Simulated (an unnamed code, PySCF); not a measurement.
What r²SCAN and CCSD(T) cost for C8H7N

C8H7N (SMILES CC#Cc1ccncc1) has 16 atoms, and is taken here as neutral and with spin multiplicity 1. A run at the CCSD(T)/def2-SVP level (161 basis functions) finished in 62 s in the unnamed code, on 4 threads of an Arm Neoverse V1.

Neighbour distances: C–N 1.33 Å, C–C 1.21 to 1.45 Å, C–H 1.09 to 1.10 Å. Single points, computed with the unnamed code. Each run used 4 threads of an Arm Neoverse V1.

Method   Basis                       Energy (hartree)  Correlation energy (hartree)  Wall time  Notes
MP2      def2-TZVPP (377 functions)  −362.98673        −1.44495                      16 s       9 frozen orbitals
CCSD(T)  def2-SVP (161 functions)    −362.43897        −1.29479                      62 s       9 frozen orbitals

No cost ratio is given, since the runs differ in settings.

Another geometry was used too. Neighbour distances: C–N 1.32 Å, C–C 1.20 to 1.44 Å, C–H 1.08 to 1.09 Å. NMR calculation, computed with PySCF 2.14.0 (with in-house routines). Settings: 6-31++G** (204 functions); density fitting; BHandHLYP. Result: mean C shielding 92.3 ppm, mean H shielding 26.38 ppm, HOMO–LUMO gap 7.67 eV.

Neighbour distances: C–N 1.32 Å, C–C 1.20 to 1.44 Å, C–H 1.08 to 1.09 Å. Single point, computed with the unnamed code. Settings: def2-SVP (161 functions); no search from other starts. r²SCAN-D4 took 2.3 s on 4 threads of an Arm Neoverse V1. Result: energy −363.27180 hartree.

The CCSD(T)/def2-SVP run was launched with:
    dft run input.yaml --threads 4 --pin off --max-ram 7830MiB --events-out events.jsonl --progress --plain --runs-dir runs

Times are wall-clock times, each measured once on a shared host, where other jobs can slow it. The unnamed code was a development build of December 2026, and later builds may differ in speed. Unless noted, its times include a search for a lower state from other starts. The results hold for the settings shown, and need not be converged.
